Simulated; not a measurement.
C2H8AlClO: results and run times by method

C2H8AlClO has 13 atoms, and is taken here as neutral and with spin multiplicity 1. A run at the CCSD(T)/def2-TZVPP level (289 basis functions) needed 2.3 min, on 8 threads of an Arm Neoverse V1.

Neighbour distances include: Al–Cl 2.17 Å, Al–O 2.02 Å, Al–C 1.95 to 1.96 Å, O–H 0.96 to 0.97 Å. The geometry need not be a minimum. Single points, run with an electronic-structure code. Hardware for each run: 8 threads of an Arm Neoverse V1.

Method     Basis                       Energy (hartree)  Correlation energy (hartree)  HOMO–LUMO gap (eV)  Wall time  Notes
BLYP-D4    def2-TZVPP (289 functions)  −859.03818        –                             –                   1.4 s
PBE-D4     def2-TZVPP (289 functions)  −858.56978        –                             –                   1.4 s
B97M-V     def2-TZVPP (289 functions)  −858.89445        –                             –                   6.0 s
r²SCAN-D4  def2-TZVPP (289 functions)  −858.94986        –                             –                   2.9 s
HF         STO-3G (41 functions)       −847.06958        –                             –                   0.10 s
B3LYP-D4   def2-TZVPP (289 functions)  −859.15271        –                             –                   1.9 s
PBE0-D4    def2-TZVPP (289 functions)  −858.65004        –                             6.97                2.3 s
ωB97M-V    def2-TZVPP (289 functions)  −858.97444        –                             –                   6.0 s
B2PLYP     def2-TZVPP (289 functions)  −858.71577        –                             –                   3.6 s      13 frozen orbitals
MP2        def2-QZVPP (551 functions)  −857.87152        −0.96190                      –                   16 s       13 frozen orbitals
RPA@PBE    def2-TZVPP (289 functions)  −858.30867        −1.47850                      –                   3.7 s      13 frozen orbitals
CCSD(T)    def2-TZVPP (289 functions)  −857.86347        −0.98129                      –                   2.3 min    13 frozen orbitals

On like hardware and at like settings, B2PLYP/def2-TZVPP took about 2.5 times as long as PBE-D4/def2-TZVPP, RPA@PBE/def2-TZVPP about 2.6 times and CCSD(T)/def2-TZVPP about 94 times. No ratio to PBE-D4/def2-TZVPP is drawn for MP2/def2-QZVPP, since the runs differ in settings.

The CCSD(T)/def2-TZVPP run was launched with:
    dft run in.yaml --threads 8 --pin off --events-out ev --progress --plain --max-ram 19148MiB

Times are wall-clock times, each measured once on a host shared with other jobs, which makes it rough. The times of the program are those of a development build of December 2026. Unless noted, its times include a search for a lower state from other starts. Results belong to these settings; their convergence is not shown here.
